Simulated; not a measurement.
# MgO at 4 levels of theory: results, times and hardware

The system is a crystal of composition MgO. A run at the HSE06 level (16 atoms, 4×4×4 k mesh) finished in 91 s, on one NVIDIA H100 GPU and 2 threads of an AMD EPYC 7R13 (Zen 3). Every run below took under five minutes.

Cell: 16 atoms, space group Ibam, edges of 8.097 Å, angles of 135.6°, 54.4° and 150.2°, 11.46 Å³ per atom. Single points with forces, stress and bands on a path, run with an electronic-structure code. Settings: no spin polarisation. Hardware for each run: one NVIDIA H100 GPU and 2 threads of an AMD EPYC 7R13 (Zen 3).

| Method | Basis | k mesh | Gap (eV) | Pressure (GPa) | Largest force (eV/Å) | Wall time | Notes |
| --- | --- | --- | --- | --- | --- | --- | --- |
| PBE | PAW, 420 eV | 8×8×8 | 3.21 | 4.2 | 0.083 | 22 s | also fields on a grid |
| r²SCAN | PAW, 500 eV | 8×8×8 | 3.75 | 0.0 | 0.003 | 13 s |  |
| HSE06 | PAW, 420 eV | 4×4×4 | 4.75 | −0.1 | 0.054 | 91 s |  |
| PBE0 | PAW, 420 eV | 4×4×4 | 5.46 | −0.1 | 0.047 | 2.3 min | also fields on a grid |

No ratio to PBE is drawn for r²SCAN, HSE06 or PBE0, since the runs differ in settings.

Starting cell: 16 atoms, space group Ibam, edges of 8.168 Å, angles of 135.3°, 54.7° and 150.1°, 11.86 Å³ per atom. Relaxation of cell and atoms, run with an electronic-structure code. Settings: plane waves to 500 eV with PAW; a 6×6×6 k mesh; no spin polarisation. r²SCAN took 34 s on one NVIDIA H100 GPU and 2 threads of an AMD EPYC 7R13 (Zen 3). Result: relaxed volume 11.46 Å³/atom, gap 3.75 eV.

Times are wall-clock times, each measured once on a host shared with other jobs, which makes it rough. Other jobs may have used the GPU too. The program was a development build of December 2026, and later builds may differ in speed. Gaps are read on the k mesh, which can miss the band edges. Results belong to these settings; their convergence is not shown here.
